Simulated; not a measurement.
# Timings for C2H3Sn: HF and r²SCAN

C2H3Sn (SMILES [CH]1=[Sn-][CH2]1) has 6 atoms, and is taken here with a charge of −1 and with spin multiplicity 1. A run at the r²SCAN-D4/def2-SVPD level (96 basis functions) finished in 8.7 s, on 1 thread of an AMD EPYC (Zen 3).

Neighbour distances: Sn–C 1.99 to 2.24 Å, C–C 1.48 Å, C–H 1.09 to 1.10 Å. Single points, run with an electronic-structure code. Each one ran with 1 thread of an AMD EPYC (Zen 3).

| Method | Basis | Energy (hartree) | Wall time | Notes |
| --- | --- | --- | --- | --- |
| r²SCAN-D4 | def2-SVPD (96 functions) | −292.22139 | 8.7 s | no search from other starts; core potential |
| HF | STO-3G (40 functions) | −6039.54562 | 2.0 s |  |

No ratio is drawn from the two times, since the runs differ in settings. A busy host probably lengthened the run of r²SCAN-D4/def2-SVPD.

The r²SCAN-D4/def2-SVPD run was launched with `dft run input.yaml --threads 1 --pin off --max-ram 2610MiB --events-out events.jsonl --progress --plain --runs-dir runs`.

Each time is the wall time of a single run on a shared host, where other jobs can slow it. The program was a development build of December 2026, and later builds may differ in speed. Unless noted, its times include a search for a lower state from other starts. Results belong to these settings; their convergence is not shown here.
